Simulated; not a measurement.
# C3H5BrOSi: results and run times by method

C3H5BrOSi (SMILES BrC1=C[SiH2]OC1) has 11 atoms, and is taken here as neutral and with spin multiplicity 1. A run at the CCSD(T)/def2-SVP level (131 basis functions) finished in 21 s, on 4 threads of an Arm Neoverse V1.

Neighbour distances include: C–Br 1.90 Å, Si–O 1.69 Å, Si–C 1.87 Å, C–O 1.41 Å. Single points, computed with an electronic-structure code. Each one ran with 4 threads of an Arm Neoverse V1.

| Method | Basis | Energy (hartree) | Correlation energy (hartree) | Wall time | Notes |
| --- | --- | --- | --- | --- | --- |
| MP2 | def2-TZVPP (284 functions) | −3053.93848 | −1.10696 | 7.5 s | 18 frozen orbitals |
| CCSD(T) | def2-SVP (131 functions) | −3053.15744 | −0.97218 | 21 s | 18 frozen orbitals |

No ratio is drawn from the two times, since the runs differ in settings.

Another geometry was used too. Neighbour distances include: C–Br 1.90 Å, Si–O 1.64 Å, Si–C 1.88 Å, C–O 1.40 Å. Single point, computed with an electronic-structure code. Settings: def2-SVP (131 functions); no search from other starts. r²SCAN-D4 took 2.2 s on 4 threads of an Arm Neoverse V1. Result: energy −3055.51940 hartree.

The CCSD(T)/def2-SVP run was launched with `dft run input.yaml --threads 4 --pin off --max-ram 7830MiB --events-out events.jsonl --progress --plain --runs-dir runs`.

Times are wall-clock times, each measured once on a shared host, where other jobs can slow it. The program was a development build of December 2026, and later builds may differ in speed. Unless noted, its times include a search for a lower state from other starts. The results hold for the settings shown, and need not be converged.
